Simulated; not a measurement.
# The cost of calculations on C3H5O

C3H5O (SMILES [CH2]C1CO1) has 9 atoms, and is taken here as neutral and with spin multiplicity 2. A run at the CCSD(T)/def2-TZVPP level (194 basis functions) needed 45 s, on 4 threads of an AMD EPYC 9R45 (Zen 5). Every run below took under a minute.

Neighbour distances: C–O 1.40 to 1.44 Å, C–C 1.44 to 1.48 Å, C–H 1.08 to 1.09 Å. Single points, run with an electronic-structure code. Settings: unrestricted. Each run used 4 threads of an AMD EPYC 9R45 (Zen 5).

| Method | Basis | Energy (hartree) | Correlation energy (hartree) | Dipole (D) | Wall time | Notes |
| --- | --- | --- | --- | --- | --- | --- |
| LDA | def2-TZVPP (194 functions) | −190.87615 | – | – | 0.50 s |  |
| revPBE-D4 | def2-TZVPP (194 functions) | −192.48383 | – | – | 0.75 s |  |
| B97M-V | def2-TZVPP (194 functions) | −192.49993 | – | – | 2.3 s |  |
| r²SCAN-D4 | def2-TZVPP (194 functions) | −192.41518 | – | 1.73 | 1.4 s | also forces |
| CAM-B3LYP-D4 | def2-TZVPP (194 functions) | −192.43021 | – | – | 1.2 s |  |
| HSE06-D4 | def2-TZVPP (194 functions) | −192.28994 | – | – | 1.1 s |  |
| PBE0-D4 | def2-TZVPP (194 functions) | −192.30072 | – | – | 0.95 s |  |
| B2PLYP | def2-TZVPP (194 functions) | −192.35834 | – | – | 1.6 s | 4 frozen orbitals |
| MP2 | def2-QZVPP (378 functions) | −192.12441 | −0.75815 | – | 5.0 s | 4 frozen orbitals |
| RPA@PBE | def2-TZVPP (194 functions) | −192.47057 | −1.15792 | – | 1.4 s | 4 frozen orbitals |
| CCSD(T) | def2-TZVPP (194 functions) | −192.12644 | −0.76906 | – | 45 s | 4 frozen orbitals |

No ratio to LDA/def2-TZVPP is drawn for the higher levels, because of different settings or searches for a lower state.

The CCSD(T)/def2-TZVPP run was launched with `dft run in.yaml --threads 4 --pin off --events-out ev --progress --plain --max-ram 10444MiB`.

Times are wall-clock times, each measured once on a shared host, where other jobs can slow it. The times of the program are those of a development build of December 2026. Unless noted, its times include a search for a lower state from other starts. The results hold for the settings shown, and need not be converged.
